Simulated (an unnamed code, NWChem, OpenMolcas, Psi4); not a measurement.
# Timings for InSiH4F: PBE, CCSD(T) and more

InSiH4F (SMILES [F][InH][SiH3]) has 7 atoms, and is taken here as neutral and with spin multiplicity 1. A run at the CCSD(T)/def2-SVP level (78 basis functions) finished in 12 s in the unnamed code, on 1 thread of an Arm Neoverse V2.

Neighbour distances: In–Si 2.56 Å, In–F 1.97 Å, In–H 1.71 Å, Si–H 1.49 Å. Single points, computed with the unnamed code. Settings: def2-SVP (78 functions); core potential. Each one ran with 1 thread of an Arm Neoverse V2.

| Method | Energy (hartree) | Correlation energy (hartree) | HOMO–LUMO gap (eV) | Wall time | Notes |
| --- | --- | --- | --- | --- | --- |
| PBE | −581.45251 | – | 3.95 | 5.1 s |  |
| SVWN5 | −579.56131 | – | 3.85 | 3.6 s |  |
| r²SCAN | −581.70648 | – | 4.45 | 10 s |  |
| HF | −579.74452 | – | 10.99 | 1.8 s |  |
| HSE06 | −581.47225 | – | 5.13 | 6.9 s |  |
| PBE0 | −581.48465 | – | 5.88 | 6.3 s |  |
| ωB97M-V | −581.58936 | – | 9.52 | 67 s |  |
| B2PLYP | −581.22179 | – | – | 9.0 s | 10 frozen orbitals |
| MP2 | −580.12310 | −0.37858 | – | 2.6 s | 10 frozen orbitals |
| RPA@PBE | −580.35668 | −0.66149 | – | 11 s | 10 frozen orbitals |
| CCSD(T) | −580.16947 | −0.42495 | – | 12 s | 10 frozen orbitals |

With matching settings and hardware, ωB97M-V took about 13 times as long as PBE, B2PLYP about 1.8 times and MP2 about 0.52 times. A ratio under one can come from fewer iterations or a quieter host. No ratio to PBE is drawn for RPA@PBE or CCSD(T), since the runs differ in settings. MP2 gives 89 % of the correlation energy of CCSD(T).

The geometry is the same as above. Single points, computed with Psi4 1.11. Settings: def2-SVP (78 functions); core potential.

| Method | Energy (hartree) | Correlation energy (hartree) | HOMO–LUMO gap (eV) | Dipole (D) | Hardware | Notes |
| --- | --- | --- | --- | --- | --- | --- |
| PBE | −581.45250 | – | 3.95 | 2.71 | 1 thread, Intel Xeon Platinum 8259CL (Cascade Lake) | also forces |
| r²SCAN | −581.70660 | – | 4.45 | 2.90 | 1 thread, Intel Xeon Platinum 8259CL (Cascade Lake) | also forces |
| HF | −579.74452 | – | 10.99 | 3.46 | 1 thread, AMD EPYC 9R45 (Zen 5) | also forces |
| B3LYP | −581.79757 | – | 5.41 | 2.97 | 1 thread, Intel Xeon 6975P-C (Granite Rapids) | also forces |
| DSD-PBEP86 | −580.78460 | – | – | – | 1 thread, Intel Xeon 6975P-C (Granite Rapids) | 10 frozen orbitals; density fitting for correlation |
| MP2 | −580.12310 | −0.37858 | – | – | 1 thread, AMD EPYC 9R45 (Zen 5) | 10 frozen orbitals |
| MP3 | −580.14769 | −0.40317 | – | – | 1 thread, Intel Xeon Platinum 8259CL (Cascade Lake) | 10 frozen orbitals |
| CCSD | −580.16061 | −0.41609 | – | – | 1 thread, AMD EPYC 9R45 (Zen 5) | 10 frozen orbitals |

MP2 gives 91 % of the correlation energy of CCSD.

The geometry is the same as above. Single points, run with OpenMolcas 26.06. Settings: def2-SVP (78 functions); core potential. Each run used 1 thread of an AMD EPYC 7R43 (Zen 3).

| Method | Energy (hartree) | Correlation energy (hartree) | HOMO–LUMO gap (eV) | Dipole (D) | Notes |
| --- | --- | --- | --- | --- | --- |
| PBE | −581.45251 | – | 3.95 | 2.71 | also forces |
| r²SCAN | −581.70640 | – | 4.45 | 2.90 | also forces |
| HF | −579.74452 | – | 10.99 | 3.46 | also forces |
| PBE0 | −581.48464 | – | 5.88 | 3.00 | also forces |
| B2PLYP | −581.22179 | – | – | – | 10 frozen orbitals |
| MP2 | −580.12310 | −0.37858 | – | – | 10 frozen orbitals |
| CCSD(T) | −580.16947 | −0.42495 | – | – | 10 frozen orbitals |

MP2 gives 89 % of the correlation energy of CCSD(T).

The geometry is the same as above. Single points, computed with NWChem 7.3.0. Settings: def2-SVP (78 functions); core potential. Each run used 1 thread of an Intel Xeon at 2.3 GHz.

| Method | Energy (hartree) | Correlation energy (hartree) | HOMO–LUMO gap (eV) | Dipole (D) | Notes |
| --- | --- | --- | --- | --- | --- |
| HF | −579.74452 | – | 10.99 | 3.46 | also forces |
| B3LYP | −581.79758 | – | – | – | also forces |
| MP2 | −580.12310 | −0.37858 | – | – | 10 frozen orbitals; also forces |
| CCSD(T) | −580.16947 | −0.42495 | – | – | 10 frozen orbitals |

No ratio to HF is drawn for B3LYP, MP2 or CCSD(T), since the runs differ in settings. MP2 gives 89 % of the correlation energy of CCSD(T).

The CCSD(T) (unnamed code) run was launched with `dft run in.yaml --threads 1 --pin off --max-ram 3480MiB --events-out events.jsonl --progress --plain --runs-dir runs`.

Times are wall-clock times, each measured once on a host shared with other jobs, which makes it rough. The times of the unnamed code are those of a development build of December 2026. Unless noted, its times include a search for a lower state from other starts. Results belong to these settings; their convergence is not shown here.
